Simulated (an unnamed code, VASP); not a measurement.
# The cost of calculations on Li30Cu2Cl32

The system is a supercell of composition Li30Cu2Cl32. A run at the HSE06 level (64 atoms, 1×1×1 shifted k mesh) needed 3.9 min in the unnamed code, on 7 threads of an Arm Neoverse V2.

Cell: 64 atoms, edges of 10.133 Å, angles of 90°, 16.26 Å³ per atom. Single points with forces, populations and analysis of states, computed with the unnamed code. Settings: a 1×1×1 shifted k mesh; no spin polarisation; symmetry off. Hardware for each run: 7 threads of an Arm Neoverse V2.

| Method | Basis | Gap (eV) | Largest force (eV/Å) | Wall time |
| --- | --- | --- | --- | --- |
| r²SCAN | PAW, 500 eV | 4.07 | 0.102 | 41 s |
| HSE06 | PAW, 420 eV | 5.69 | 0.188 | 3.9 min |

No ratio is drawn from the two times, since the runs differ in settings.

Cell: 64 atoms, edges of 10.133 Å, angles of 90°, 16.26 Å³ per atom. Its atoms' positions may differ from those above. Single point with forces and stress, run with VASP 6.6.1. Settings: plane waves to 650 eV with PAW (Cl, Cu, Li_sv); a 1×1×1 shifted k mesh; no spin polarisation; symmetry off. PBEsol result: gap 3.42 eV, pressure −0.2 GPa, largest force 0.012 eV/Å.

The HSE06 run was launched with `dft run in.yaml --threads 7 --pin off --max-ram 13300MiB --runs-dir r --events-out ev --progress --plain`.

Times are wall-clock times, each measured once on a host shared with other jobs, which makes it rough. The unnamed code was a development build of December 2026, and later builds may differ in speed. Gaps lie between the cell's highest filled and lowest empty level on the k mesh. The results hold for the settings shown, and need not be converged.
